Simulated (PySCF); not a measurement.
# The cost of calculations on AlBr3

AlBr3 has 4 atoms, and is taken here with a charge of −1 and with spin multiplicity 2. A run at the PBE0-D3(BJ)/ma-def2-TZVP level (197 basis functions) took 19 s in PySCF, on 1 thread of an Arm Neoverse V1. Every run below took under a minute.

Neighbour distances: Al–Br 2.23 to 2.24 Å. Single points, computed with PySCF 2.14.0 (with in-house routines). Settings: ma-def2-TZVP (197 functions); unrestricted; density fitting.
- M06-2X: 40 s on 1 thread of an Arm Neoverse V1; energy −7965.22643 hartree
- PBE0-D3(BJ): 19 s on 1 thread of an Arm Neoverse V1; energy −7964.12938 hartree
- ωB97X-D3(BJ): 46 s on 1 thread of an Arm Neoverse N1; energy −7964.89204 hartree

No ratio to M06-2X is drawn for PBE0-D3(BJ) or ωB97X-D3(BJ), since the runs differ in hardware or settings. The highest filled level lies above zero in at least one run, where the extra charge is then held only by the finite basis.

Times are wall-clock times, each measured once on a shared host, where other jobs can slow it. Results belong to these settings; their convergence is not shown here.
